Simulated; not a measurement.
How long does HSE06 take for ZnAl32N32?

The system is a supercell of composition ZnAl32N32. A run at the HSE06 level (65 atoms, 1×1×1 shifted k mesh) needed 1.8 min, on 7 threads of an Arm Neoverse V2. Every run below took under five minutes.

Cell: 65 atoms, edges of 8.755 Å, angles of 90°, 10.33 Å³ per atom. Single point with forces, populations and analysis of states, computed with an electronic-structure code. Settings: plane waves to 420 eV with PAW; a 1×1×1 shifted k mesh; no spin polarisation; symmetry off. HSE06 took 1.8 min on 7 threads of an Arm Neoverse V2. Result: gap 0.56 eV, largest force 0.215 eV/Å.

At one k point in this cell, the results of HSE06 may be off.

Starting cell: 65 atoms, edges of 8.755 Å, angles of 90°, 10.33 Å³ per atom. Its atoms' positions may differ from those above. Relaxation of the atoms, run with an electronic-structure code. Further output: populations. Settings: plane waves to 420 eV with PAW; a 1×1×1 shifted k mesh; no spin polarisation; symmetry off. PBEsol took 29 s on 7 threads of an Arm Neoverse V2. Result: gap 0.27 eV.

The HSE06 run was launched with:
    dft run in.yaml --threads 7 --pin off --max-ram 13300MiB --runs-dir r --events-out ev --progress --plain

Times are wall-clock times, each measured once on a shared host, where other jobs can slow it. The times of the program are those of a development build of December 2026. Gaps lie between the cell's highest filled and lowest empty level on the k mesh. The 1×1×1 mesh is coarse, and a denser one would cost more. Results belong to these settings; their convergence is not shown here.
